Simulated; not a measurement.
# C4H3ClO3 at 3 levels of theory: results, times and hardware

C4H3ClO3 (SMILES O=C1OC=C(Cl)CO1) has 11 atoms, and is taken here as neutral and with spin multiplicity 1. A run at the CCSD(T)/def2-SVP level (131 basis functions) needed 23 s, on 4 threads of an Arm Neoverse V1. Every run below took under a minute.

Neighbour distances: C–Cl 1.73 Å, C–O 1.19 to 1.43 Å, C–C 1.34 to 1.49 Å, C–H 1.09 to 1.10 Å. Single points, run with an electronic-structure code. Hardware for each run: 4 threads of an Arm Neoverse V1.

| Method | Basis | Energy (hartree) | Correlation energy (hartree) | Wall time | Notes |
| --- | --- | --- | --- | --- | --- |
| MP2 | def2-TZVPP (301 functions) | −838.94200 | −1.49380 | 11 s | 12 frozen orbitals |
| CCSD(T) | def2-SVP (131 functions) | −838.10427 | −1.26205 | 23 s | 12 frozen orbitals |

No ratio is drawn from the two times, since the runs differ in settings.

Another geometry was used too. Neighbour distances: C–Cl 1.71 Å, C–O 1.19 to 1.43 Å, C–C 1.33 to 1.50 Å, C–H 1.08 to 1.10 Å. Single point, computed with an electronic-structure code. Settings: def2-SVP (131 functions); no search from other starts. r²SCAN-D4 took 1.8 s on 4 threads of an Arm Neoverse V1. Result: energy −839.42677 hartree.

The CCSD(T)/def2-SVP run was launched with `dft run input.yaml --threads 4 --pin off --max-ram 7830MiB --events-out events.jsonl --progress --plain --runs-dir runs`.

Each time is the wall time of a single run on a shared host, where other jobs can slow it. The program was a development build of December 2026, and later builds may differ in speed. Unless noted, its times include a search for a lower state from other starts. Results belong to these settings; their convergence is not shown here.
